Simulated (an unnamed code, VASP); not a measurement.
Timings for PbIF: r²SCAN

The system is a crystal of composition PbIF. A relaxation of cell and atoms at the r²SCAN+rVV10 level (6 atoms, 6×6×4 k mesh) took 22 s in the unnamed code, on 2 threads of an AMD EPYC 9B45 (Zen 5).

Starting cell: 6 atoms, space group P6_3/mmc, edges of 4.816, 4.816 and 7.054 Å, angles of 90°, 90° and 120°, 23.61 Å³ per atom. Relaxation of cell and atoms, computed with the unnamed code. Further output: fields on a grid. Settings: plane waves to 500 eV with PAW; a 6×6×4 k mesh; no spin polarisation. r²SCAN+rVV10 took 22 s on 2 threads of an AMD EPYC 9B45 (Zen 5). Result: relaxed volume 24.06 Å³/atom, no gap.

The cell is the same as at the start above. Single point with forces, stress and fields on a grid, run with VASP 6.6.1. Settings: plane waves to 600 eV with PAW (F, I, Pb_d); a 6×6×2 k mesh; no spin polarisation; PBEsol. Result: no gap, pressure −0.1 GPa.

The r²SCAN+rVV10 run was launched with:
    dft run input.yaml --threads 2 --pin off --max-ram 2211MiB --backend cpu --events-out ev --progress --plain --runs-dir out

Times are wall-clock times, each measured once on a shared host, where other jobs can slow it. The times of the unnamed code are those of a development build of December 2026. Results belong to these settings; their convergence is not shown here.
